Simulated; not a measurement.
# Al31SiAs32 at 2 levels of theory: results, times and hardware

The system is a supercell of composition Al31SiAs32. A run at the HSE06 level (64 atoms, 1×1×1 shifted k mesh) finished in 69 s, on one NVIDIA GB300 GPU and 8 threads of an Arm Neoverse V2.

Cell: 64 atoms, edges of 11.348 Å, angles of 90°, 22.83 Å³ per atom. Single point with forces, populations and analysis of states, run with an electronic-structure code. Settings: plane waves to 420 eV with PAW; a 1×1×1 shifted k mesh; spin-polarised; symmetry off. HSE06 took 69 s on one NVIDIA GB300 GPU and 8 threads of an Arm Neoverse V2. Result: largest force 0.061 eV/Å.

At one k point in this cell, the results of HSE06 may be off.

Starting cell: 64 atoms, edges of 11.348 Å, angles of 90°, 22.83 Å³ per atom. Its atoms' positions may differ from those above. Relaxation of the atoms, computed with an electronic-structure code. Further output: populations. Settings: plane waves to 420 eV with PAW; a 1×1×1 shifted k mesh; spin-polarised; symmetry off. PBEsol took 8.5 s on one NVIDIA GB300 GPU and 8 threads of an Arm Neoverse V2. Result: gap 0.17 eV, net moment 1.00 μB.

The HSE06 run was launched with `dft run in.yaml --threads 8 --pin off --max-ram 118750MiB --runs-dir r --events-out ev --progress --plain --backend cuda --devices 0,`.

Times are wall-clock times, each measured once on a shared host, where other jobs can slow it. Other jobs may have used the GPU too. The times of the program are those of a development build of December 2026. With spin, its times can include a search for a lower state. Gaps lie between the cell's highest filled and lowest empty level on the k mesh. The results hold for the settings shown, and need not be converged.
